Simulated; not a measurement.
# The cost of calculations on CH5BeFSi

CH5BeFSi (SMILES C[SiH2][Be][F]) has 9 atoms, and is taken here as neutral and with spin multiplicity 1. A run at the CCSD(T)/def2-TZVP level (148 basis functions) finished in 44 s, on 1 thread of an Arm Neoverse V1. Every run below took under a minute.

Neighbour distances include: Si–C 1.90 Å, Be–Si 2.17 Å, Be–F 1.39 Å, Si–H 1.50 Å. Single points, run with an electronic-structure code. Each one ran with 1 thread of an Arm Neoverse V1.
- PBE0 (def2-TZVPD, 187 functions; also forces): 8.7 s; energy −445.05085 hartree, HOMO–LUMO gap 7.06 eV, dipole 1.34 D
- CCSD(T) (def2-TZVP, 148 functions; 7 frozen orbitals): 44 s; energy −444.61657 hartree, correlation energy −0.67340 hartree

No cost ratio is given, since the runs differ in settings.

Another geometry was used too. Neighbour distances include: Si–C 1.91 Å, Be–Si 2.18 Å, Be–F 1.38 Å, Si–H 1.48 Å. Single point, computed with an electronic-structure code. Settings: def2-SVP (80 functions); no search from other starts. r²SCAN-D4 took 2.3 s on 1 thread of an Arm Neoverse V1. Result: energy −444.94510 hartree.

The CCSD(T)/def2-TZVP run was launched with `dft run input.yaml --threads 1 --pin off --max-ram 2610MiB --events-out events.jsonl --progress --plain --runs-dir runs`.

Each time is the wall time of a single run on a shared host, where other jobs can slow it. The times of the program are those of a development build of December 2026. Unless noted, its times include a search for a lower state from other starts. The results hold for the settings shown, and need not be converged.
